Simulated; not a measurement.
# C4H12GeO3 at 3 levels of theory: results, times and hardware

C4H12GeO3 has 20 atoms, and is taken here as neutral and with spin multiplicity 3, which need not be its ground state. A run at the PBE0-D4/def2-TZVP level (337 basis functions) finished in 19 s, on one NVIDIA H100 GPU and 2 threads of an AMD EPYC 7R13 (Zen 3). Every run below took under a minute.

Neighbour distances: Ge–O 1.79 to 1.80 Å, Ge–C 1.94 Å, C–O 1.42 Å, C–H 1.11 to 1.12 Å. Single points, computed with an electronic-structure code. Settings: def2-TZVP (337 functions); unrestricted; no search from other starts. Each run used one NVIDIA H100 GPU and 2 threads of an AMD EPYC 7R13 (Zen 3).
- PBE-D4 (started from an earlier run): 16 s; energy −2461.55649 hartree
- r²SCAN-D4 (started from an earlier run): 17 s; energy −2462.08918 hartree
- PBE0-D4: 19 s; energy −2461.59970 hartree

No ratio to PBE-D4 is drawn for r²SCAN-D4 or PBE0-D4, because of different settings or a start from an earlier run. A busy host probably lengthened the runs of PBE-D4, r²SCAN-D4 and PBE0-D4.

The PBE0-D4 run was launched with `dft run in.yaml --threads 2 --pin off --events-out ev --progress --plain --max-ram 32768MiB --backend cuda --devices 0, --max-vram 18GiB`.

Each time is the wall time of a single run on a shared host, where other jobs can slow it. Other jobs may have used the GPU too. The times of the program are those of a development build of December 2026. Results belong to these settings; their convergence is not shown here.
